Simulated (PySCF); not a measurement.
# The cost of calculations on C6CoN6

C6CoN6 (SMILES N#[C][Co-3]([C]#N)([C]#N)([C]#N)([C]#N)[C]#N) has 13 atoms, and is taken here with a charge of −3 and with spin multiplicity 1. An NMR calculation at the PBE0/pcSseg-1 level (249 basis functions) finished in 85 s in PySCF, on 1 thread of an Arm Neoverse V1. Every run below took under ten minutes.

Neighbour distances: Co–C 1.92 Å, C–N 1.17 Å. NMR calculations, run with PySCF 2.14.0 (with in-house routines). Settings: density fitting. Each run used 1 thread of an Arm Neoverse V1.

| Method | Basis | Mean C shielding (ppm) | HOMO–LUMO gap (eV) | Wall time | Notes |
| --- | --- | --- | --- | --- | --- |
| B97-2 | pcSseg-2 (505 functions) | 14.1 | 6.89 | 5.5 min |  |
| PBE0 | pcSseg-1 (249 functions) | 19.8 | 7.53 | 85 s | continuum solvent, tetrahydrofuran |

No ratio is drawn from the two times, since the runs differ in settings.

Times are wall-clock times, each measured once on a shared host, where other jobs can slow it. The results hold for the settings shown, and need not be converged.
